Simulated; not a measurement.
# GaSi3HF: results and run times by method

GaSi3HF (SMILES [F][Ga].[H].[Si][Si][Si]) has 6 atoms, and is taken here as neutral and with spin multiplicity 2. A run at the r²SCAN-D4/def2-SVP level (105 basis functions) took 12 s, on 2 threads of an Arm Neoverse V2. Every run below took under a minute.

Neighbour distances: Ga–F 1.89 Å, Si–Si 2.20 to 2.22 Å. No bond of normal length joins GaF, Si3 and H, which come within 2.20 Å. Single points, run with an electronic-structure code. Settings: unrestricted. Each run used 2 threads of an Arm Neoverse V2.
- r²SCAN-D4 (def2-SVP, 105 functions; no search from other starts): 12 s; energy −2892.89276 hartree
- HF (STO-3G, 51 functions): 30 s; energy −2856.09922 hartree

No cost ratio is given, since the runs differ in settings. ⟨S²⟩ of the unrestricted determinant reaches 2.70, against 0.75 for a pure spin state.

The r²SCAN-D4/def2-SVP run was launched with `dft run input.yaml --threads 2 --pin off --max-ram 4350MiB --events-out events.jsonl --progress --plain --runs-dir runs`.

Times are wall-clock times, each measured once on a shared host, where other jobs can slow it. The times of the program are those of a development build of December 2026. Unless noted, its times include a search for a lower state from other starts. The results hold for the settings shown, and need not be converged.
